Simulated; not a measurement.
What PBE and CCSD(T) cost for BSiCl

BSiCl has 3 atoms, and is taken here with a charge of +1 and with spin multiplicity 4, which need not be its ground state. A run at the CCSD(T)/def2-QZVPP level (197 basis functions) needed 23 s, on 4 threads of an Arm Neoverse V2.

Neighbour distances: B–Cl 1.69 Å, B–Si 1.88 Å. Single points, run with an electronic-structure code.

Method          Basis                       Energy (hartree)  Correlation energy (hartree)  Wall time  Hardware                                            Notes
PBE             cc-pVDZ (50 functions)      −773.75746        –                             1.3 s      1 thread, Arm Neoverse V1                           unrestricted
r²SCAN          cc-pVDZ (50 functions)      −774.06012        –                             3.5 s      1 thread, Arm Neoverse V1                           unrestricted
HF              cc-pVDZ (50 functions)      −772.76332        –                             0.60 s     1 thread, Arm Neoverse V1                           unrestricted
B3LYP           cc-pVDZ (50 functions)      −774.15658        –                             1.6 s      1 thread, Arm Neoverse V1                           unrestricted
PBE0            cc-pVDZ (50 functions)      −773.82130        –                             1.8 s      1 thread, Arm Neoverse V1                           unrestricted
ωB97M-V         cc-pVDZ (50 functions)      −774.07418        –                             7.5 s      1 thread, Arm Neoverse V1                           unrestricted
B2PLYP          cc-pVDZ (50 functions)      −773.83022        –                             3.8 s      1 thread, Arm Neoverse V1                           11 frozen orbitals; unrestricted
RPA@PBE         cc-pVDZ (50 functions)      −773.16687        −0.43426                      3.0 s      1 thread, Arm Neoverse V1                           11 frozen orbitals; unrestricted
SC-NEVPT2(5,5)  cc-pVDZ (50 functions)      −772.99855        –                             13 s       1 thread, Arm Neoverse V1                           frozen core; restricted open-shell
CCSD(T)         cc-pVDZ (50 functions)      −773.04231        −0.27900                      3.7 s      1 thread, Arm Neoverse V1                           11 frozen orbitals; unrestricted
CCSD(T)         def2-TZVPP (115 functions)  −773.14269        −0.36110                      13 s       1 × NVIDIA H100 + 2 threads, AMD EPYC 7R13 (Zen 3)  11 frozen orbitals; unrestricted
CCSD(T)         def2-QZVPP (197 functions)  −773.18937        −0.38639                      23 s       4 threads, Arm Neoverse V2                          11 frozen orbitals; unrestricted
CCSDT           STO-3G (23 functions)       −765.88448        −0.09808                      1.9 s      1 thread, Arm Neoverse V1                           11 frozen orbitals; restricted open-shell; scalar-relativistic; also forces
CCSDT(Q)        cc-pVDZ (50 functions)      −773.04482        −0.28150                      37 s       1 thread, Arm Neoverse V1                           11 frozen orbitals; unrestricted

No ratio to PBE/cc-pVDZ is drawn for the higher levels, because of different hardware or settings or searches for a lower state. CCSDT(Q)/cc-pVDZ lies 2.51 millihartree below CCSD(T)/cc-pVDZ.

The CCSD(T)/def2-QZVPP run was launched with:
    dft run in.yaml --threads 4 --pin off --events-out ev --progress --plain --max-ram 9574MiB

Times are wall-clock times, each measured once on a host shared with other jobs, which makes it rough. Other jobs may have used the GPU too. The times of the program are those of a development build of December 2026. Unless noted, its times include a search for a lower state from other starts. The results hold for the settings shown, and need not be converged.
